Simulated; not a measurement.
# The cost of calculations on CH4NaSi

CH4NaSi (SMILES C[SiH-][Na]) has 7 atoms, and is taken here with a charge of −1 and with spin multiplicity 1. A run at the CCSD(T)/def2-TZVPPD level (188 basis functions) finished in 50 s, on 2 threads of an Intel Xeon Platinum 8488C (Sapphire Rapids). Every run below took under a minute.

Neighbour distances: Na–Si 2.94 Å, Si–C 1.95 Å, Si–H 1.55 Å, C–H 1.09 to 1.10 Å. Single points, run with an electronic-structure code. Settings: def2-TZVPPD (188 functions). Each one ran with 2 threads of an Intel Xeon Platinum 8488C (Sapphire Rapids).

| Method | Energy (hartree) | Correlation energy (hartree) | HOMO–LUMO gap (eV) | Wall time | Notes |
| --- | --- | --- | --- | --- | --- |
| PBE-D4 | −491.98661 | – | – | 2.3 s |  |
| r²SCAN-D4 | −492.21367 | – | – | 3.2 s |  |
| B3LYP-D4 | −492.35400 | – | – | 2.6 s |  |
| PBE0-D4 | −492.02792 | – | 1.56 | 2.1 s |  |
| ωB97M-V | −492.22408 | – | – | 8.0 s |  |
| CCSD(T) | −491.51262 | −0.56538 | – | 50 s | 7 frozen orbitals |

At the same numerical settings on the same kind of machine, r²SCAN-D4 took about 1.4 times as long as PBE-D4, ωB97M-V about 3.5 times and CCSD(T) about 22 times. The highest filled level lies above zero in at least one run, where the extra charge is then held only by the finite basis.

The CCSD(T) run was launched with `dft run in.yaml --threads 2 --pin off --events-out ev --progress --plain --max-ram 4352MiB`.

Each time is the wall time of a single run on a host shared with other jobs, which makes it rough. The program was a development build of December 2026, and later builds may differ in speed. Unless noted, its times include a search for a lower state from other starts. The results hold for the settings shown, and need not be converged.
